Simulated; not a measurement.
# How long does RPA@PBE take for B9N9?

B9N9 has 18 atoms, and is taken here as neutral and with spin multiplicity 1. A run at the RPA@PBE/def2-SVP level (252 basis functions) finished in 13 s, on 4 threads of an Arm Neoverse V2, building on an earlier run.

Neighbour distances: B–N 1.32 Å. Single points, run with an electronic-structure code. Settings: no search from other starts. Each run used 4 threads of an Arm Neoverse V2.
- PBE-D4 (def2-SVP, 252 functions; started from an earlier run): 4.7 s; energy −715.60262 hartree, HOMO–LUMO gap 4.60 eV
- r²SCAN-D4 (def2-TZVP, 558 functions; started from an earlier run): 21 s; energy −716.86412 hartree, HOMO–LUMO gap 5.23 eV
- HF (STO-3G, 90 functions): 0.75 s; energy −703.59570 hartree, HOMO–LUMO gap 12.79 eV
- PBE0-D4 (def2-SVP, 252 functions; started from an earlier run): 9.5 s; energy −715.62973 hartree, HOMO–LUMO gap 6.67 eV
- MP2 (def2-SVP, 252 functions; 18 frozen orbitals; started from an earlier run): 7.5 s; energy −714.29675 hartree, correlation energy −1.98413 hartree
- RPA@PBE (def2-SVP, 252 functions; 18 frozen orbitals; started from an earlier run): 13 s; energy −715.19041 hartree, correlation energy −3.03739 hartree

No ratio to PBE-D4/def2-SVP is drawn for the higher levels, because of different settings or a start from an earlier run.

The RPA@PBE/def2-SVP run was launched with `dft run in.yaml --threads 4 --pin off --events-out ev --progress --plain --max-ram 6963MiB`.

Each time is the wall time of a single run on a host shared with other jobs, which makes it rough. The program was a development build of December 2026, and later builds may differ in speed. The results hold for the settings shown, and need not be converged.
